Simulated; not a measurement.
# The cost of calculations on Zn3As2

The system is a crystal of composition Zn3As2. A run at the r²SCAN level (10 atoms, 4×4×4 k mesh) finished in 11 s, on 2 threads of an Arm Neoverse V1. Every run below took under a minute.

Cell: 10 atoms, space group Pn-3m, edges of 5.859 Å, angles of 90°, 20.12 Å³ per atom. Single points with forces and stress, computed with an electronic-structure code. Settings: a 4×4×4 k mesh; no spin polarisation. Hardware for each run: 2 threads of an Arm Neoverse V1.

| Method | Basis | Gap (eV) | Pressure (GPa) | Wall time | Notes |
| --- | --- | --- | --- | --- | --- |
| PBE | PAW, 420 eV | none | 2.9 | 7.5 s | also bands on a path |
| r²SCAN | PAW, 500 eV | none | 0.0 | 11 s |  |

No ratio is drawn from the two times, since the runs differ in settings.

The r²SCAN run was launched with `dft run input.yaml --threads 2 --pin off --max-ram 3686MiB --backend cpu --events-out ev --progress --plain --runs-dir out`.

Times are wall-clock times, each measured once on a shared host, where other jobs can slow it. The times of the program are those of a development build of December 2026. The results hold for the settings shown, and need not be converged.
